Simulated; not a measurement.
# The cost of calculations on VH8O4F2

VH8O4F2 has 15 atoms, and is taken here as neutral and with spin multiplicity 4, which need not be its ground state. A run at the PBE0-D4/def2-TZVP level (279 basis functions) needed 9.0 s, on 4 threads of an Intel Xeon 6975P-C (Granite Rapids). Every run below took under ten seconds.

Neighbour distances: V–F 1.76 to 1.77 Å, V–O 2.10 to 2.14 Å, O–H 0.97 Å. Single points, run with an electronic-structure code. Settings: def2-TZVP (279 functions); unrestricted; no search from other starts. Each one ran with 4 threads of an Intel Xeon 6975P-C (Granite Rapids).

| Method | Energy (hartree) | Wall time | Notes |
| --- | --- | --- | --- |
| PBE-D4 | −1449.04266 | 4.0 s | started from an earlier run |
| r²SCAN-D4 | −1449.52797 | 7.0 s | started from an earlier run |
| PBE0-D4 | −1449.05492 | 9.0 s |  |

No ratio to PBE-D4 is drawn for r²SCAN-D4 or PBE0-D4, because of different settings or a start from an earlier run.

The PBE0-D4 run was launched with `dft run in.yaml --threads 4 --pin off --events-out ev --progress --plain --max-ram 8704MiB`.

Times are wall-clock times, each measured once on a host shared with other jobs, which makes it rough. The times of the program are those of a development build of December 2026. Results belong to these settings; their convergence is not shown here.
